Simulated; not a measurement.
# How long does r²SCAN take for C6H6BrF?

C6H6BrF (SMILES FC1C=C(Br)C=CC1) has 14 atoms, and is taken here as neutral and with spin multiplicity 1. A run at the r²SCAN-D4/def2-SVP level (160 basis functions) needed 8.1 s, on 2 threads of an Intel Xeon at 2.5 GHz (Skylake/Cascade Lake). Every run below took under ten seconds.

Neighbour distances: C–Br 1.90 Å, C–F 1.40 Å, C–C 1.33 to 1.53 Å, C–H 1.08 to 1.10 Å. Single points, run with an electronic-structure code. Each run used 2 threads of an Intel Xeon at 2.5 GHz (Skylake/Cascade Lake).
- r²SCAN-D4 (def2-SVP, 160 functions; no search from other starts): 8.1 s; energy −2905.46654 hartree, HOMO–LUMO gap 3.80 eV
- HF (STO-3G, 59 functions): 1.5 s; energy −2870.58511 hartree

No ratio is drawn from the two times, since the runs differ in settings.

The r²SCAN-D4/def2-SVP run was launched with `dft run input.yaml --threads 2 --pin off --max-ram 5220MiB --events-out events.jsonl --progress --plain --runs-dir runs`.

Times are wall-clock times, each measured once on a shared host, where other jobs can slow it. The program was a development build of December 2026, and later builds may differ in speed. Unless noted, its times include a search for a lower state from other starts. Results belong to these settings; their convergence is not shown here.
